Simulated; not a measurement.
# CAlN: results and run times by method

CAlN has 3 atoms, and is taken here with a charge of +1 and with spin multiplicity 2. A run at the CCSD(T)/def2-QZVPP level (184 basis functions) needed 30 s, on 4 threads of an Arm Neoverse V1. Every run below took under five minutes.

Neighbour distances: Al–C 2.03 Å, C–N 1.16 Å. Single points, run with an electronic-structure code.

| Method | Basis | Energy (hartree) | Correlation energy (hartree) | Wall time | Hardware | Notes |
| --- | --- | --- | --- | --- | --- | --- |
| BLYP | cc-pVDZ (46 functions) | −334.90846 | – | 18 s | 1 thread, Intel Xeon at 2.5 GHz | unrestricted |
| PBE | cc-pVDZ (46 functions) | −334.66930 | – | 18 s | 1 thread, Intel Xeon at 2.5 GHz | unrestricted |
| r²SCAN | cc-pVDZ (46 functions) | −334.83135 | – | 15 s | 1 thread, Intel Xeon at 2.5 GHz | unrestricted |
| HF | cc-pVDZ (46 functions) | −333.91530 | – | 7.5 s | 1 thread, Intel Xeon at 2.5 GHz | unrestricted |
| B3LYP | cc-pVDZ (46 functions) | −334.93043 | – | 11 s | 1 thread, Intel Xeon at 2.5 GHz | unrestricted |
| PBE0 | cc-pVDZ (46 functions) | −334.68524 | – | 13 s | 1 thread, Intel Xeon at 2.5 GHz | unrestricted |
| ωB97M-V | cc-pVDZ (46 functions) | −334.87706 | – | 17 s | 1 thread, Intel Xeon at 2.5 GHz | unrestricted |
| B2PLYP | cc-pVDZ (46 functions) | −334.71573 | – | 11 s | 1 thread, Intel Xeon at 2.5 GHz | 7 frozen orbitals; unrestricted |
| MP2 | cc-pVDZ (46 functions) | −334.63370 | −0.28202 | 14 s | 1 thread, Intel Xeon at 2.5 GHz | 7 frozen orbitals; unrestricted; scalar-relativistic |
| RPA@PBE | cc-pVDZ (46 functions) | −334.36115 | −0.48386 | 27 s | 1 thread, Intel Xeon at 2.5 GHz | 7 frozen orbitals; unrestricted |
| CCSD(T) | cc-pVDZ (46 functions) | −334.23398 | −0.31868 | 43 s | 1 thread, Intel Xeon at 2.5 GHz | 7 frozen orbitals; unrestricted |
| CCSD(T) | def2-TZVPP (104 functions) | −334.32478 | −0.37902 | 22 s | 1 × NVIDIA H100 + 2 threads, AMD EPYC 7R13 (Zen 3) | 7 frozen orbitals; unrestricted |
| CCSD(T) | def2-QZVPP (184 functions) | −334.35550 | −0.39999 | 30 s | 4 threads, Arm Neoverse V1 | 7 frozen orbitals; unrestricted |
| CCSDT | cc-pVDZ (46 functions) | −334.23494 | −0.32265 | 82 s | 1 thread, Intel Xeon at 2.5 GHz | 7 frozen orbitals; restricted open-shell |
| CCSDT(Q) | cc-pVDZ (46 functions) | −334.23702 | −0.32172 | 2.2 min | 1 thread, Intel Xeon at 2.5 GHz | 7 frozen orbitals; unrestricted |

No ratio to PBE/cc-pVDZ is drawn for the higher levels, because of different hardware or settings or searches for a lower state. ⟨S²⟩ of the unrestricted determinant reaches 0.93, against 0.75 for a pure spin state. CCSDT(Q)/cc-pVDZ lies 3.04 millihartree below CCSD(T)/cc-pVDZ. The T1 diagnostic reaches 0.054, so coupled cluster is less dependable here than usual. A busy host probably lengthened several of these runs.

The CCSD(T)/def2-QZVPP run was launched with `dft run in.yaml --threads 4 --pin off --events-out ev --progress --plain --max-ram 9574MiB`.

Times are wall-clock times, each measured once on a shared host, where other jobs can slow it. Other jobs may have used the GPU too. The program was a development build of December 2026, and later builds may differ in speed. Unless noted, its times include a search for a lower state from other starts. The results hold for the settings shown, and need not be converged.
